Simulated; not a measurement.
Timings for C5H11Ga: r²SCAN and PBE0

C5H11Ga (SMILES [CH3][GaH][CH]=C(C)C) has 17 atoms, and is taken here as neutral and with spin multiplicity 3, which need not be its ground state. A run at the PBE0/def2-SVPD level (226 basis functions) finished in 13 s, on 4 threads of an Arm Neoverse V1. Every run below took under a minute.

Neighbour distances: Ga–C 1.95 to 1.97 Å, C–C 1.36 to 1.50 Å, Ga–H 1.57 Å, C–H 1.10 Å. Single point, computed with an electronic-structure code. Settings: def2-SVPD (226 functions); unrestricted. PBE0 took 13 s on 4 threads of an Arm Neoverse V1. Result: energy −2120.97652 hartree.

Another geometry was used too. Neighbour distances: Ga–C 2.01 to 2.04 Å, C–C 1.33 to 1.50 Å, Ga–H 1.60 Å, C–H 1.09 Å. Single point, run with an electronic-structure code. Settings: def2-SVP (157 functions); unrestricted; no search from other starts. r²SCAN-D4 took 6.0 s on 4 threads of an Arm Neoverse V1. Result: energy −2121.32330 hartree.

The PBE0/def2-SVPD run was launched with:
    dft run input.yaml --threads 4 --pin off --max-ram 7830MiB --events-out events.jsonl --progress --plain --runs-dir runs

Each time is the wall time of a single run on a host shared with other jobs, which makes it rough. The program was a development build of December 2026, and later builds may differ in speed. Unless noted, its times include a search for a lower state from other starts. Results belong to these settings; their convergence is not shown here.
